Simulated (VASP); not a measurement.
A run of VASP 6.6.1 is set up as follows.

Contents of INCAR:

```
SYSTEM = RbBr
  PREC = Accurate
  ENCUT = 600
  EDIFF = 1E-8
  ISMEAR = 0
  SIGMA = 0.01
  LREAL = .FALSE.
  LASPH = .TRUE.
  NELM = 80
  ALGO = Normal
  ISIF = 3
  LWAVE = .FALSE.
  LCHARG = .TRUE.
  GGA = CA
  IBRION = 6
  NFREE = 2
  POTIM = 0.015
  NSW = 1
```

File KPOINTS:

```
Automatic mesh
0
G
  6 6 6
  0 0 0
```

Contents of POSCAR:

```
RbBr
1.0
    0.0000000000      3.2682000000      3.2682000000
    3.2682000000      0.0000000000      3.2682000000
    3.2682000000      3.2682000000      0.0000000000
Rb Br
1 1
Direct
    0.0000000000      0.0000000000      0.0000000000
    0.5000000000      0.5000000000      0.5000000000
```

Potentials or basis: VASP PAW LDA potentials, release 64 (Rb_sv, Br).

Launch:

```console
$ cat potpaw_LDA.64/Rb_sv/POTCAR potpaw_LDA.64/Br/POTCAR > POTCAR
$ mpirun -np 1 vasp_std > vasp.out
```

(1) Estimate the elastic constants C11, C12, C44.

(2) What does it give for the Voigt bulk modulus?

(3) What does it give for the highest phonon frequency at Γ, LO-TO splitting left out?

Results:

(1) 64, 6, 3 GPa.

(2) 25 GPa.

(3) 114 cm⁻¹.

Note on the elastic constants: the cell is under a pressure of 1.4 GPa, the mean of the first three numbers on the first "in kB" line of OUTCAR. VASP's IBRION = 6 tables leave the pressure out of the nine constants of the upper-left block (C11, C12, …, C33). This is a convention, and it matters only for a stressed cell: the moduli and the test of stability need the slopes of stress against strain, which include it. So 1.4 GPa was added to those nine, and the others, such as C44, are unchanged. That makes C11 64 GPa in place of 62, and the Voigt bulk modulus 25 GPa in place of 24.

Caveat: the cell is under stress, which shifts elastic constants.

Timing: a run of the LDA elastic-constant calculation behind this (2 atoms in its input) took 5.1 min (wall time) on one MPI rank of Intel Xeon 6975P-C (Granite Rapids). The host was shared with other jobs.
